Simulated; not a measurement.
# The cost of calculations on Pb2H8O6

Pb2H8O6 has 16 atoms, and is taken here with a charge of −1 and with spin multiplicity 2. A run at the PBE0-D4/def2-SVP level (176 basis functions) finished in 13 s, on 4 threads of an Arm Neoverse V1. Every run below took under a minute.

Neighbour distances: Pb–O 2.20 to 2.47 Å, O–H 0.97 to 1.08 Å. No bond of normal length joins Pb2H6O5 and H2O, which come within 1.54 Å. Single points, computed with an electronic-structure code. Settings: def2-SVP (176 functions); unrestricted; no search from other starts; core potential. Each run used 4 threads of an Arm Neoverse V1.

| Method | Energy (hartree) | Wall time | Notes |
| --- | --- | --- | --- |
| PBE-D4 | −841.30406 | 6.0 s | started from an earlier run |
| revPBE-D4 | −841.74490 | 6.0 s | started from an earlier run |
| PBE0-D4 | −841.21504 | 13 s |  |

No ratio to PBE-D4 is drawn for PBE0-D4, since the runs differ in settings. The highest filled level lies above zero in at least one run, where the extra charge is then held only by the finite basis.

The PBE0-D4 run was launched with `dft run in.yaml --threads 4 --pin off --events-out ev --progress --plain --max-ram 4787MiB`.

Times are wall-clock times, each measured once on a shared host, where other jobs can slow it. The program was a development build of December 2026, and later builds may differ in speed. The results hold for the settings shown, and need not be converged.
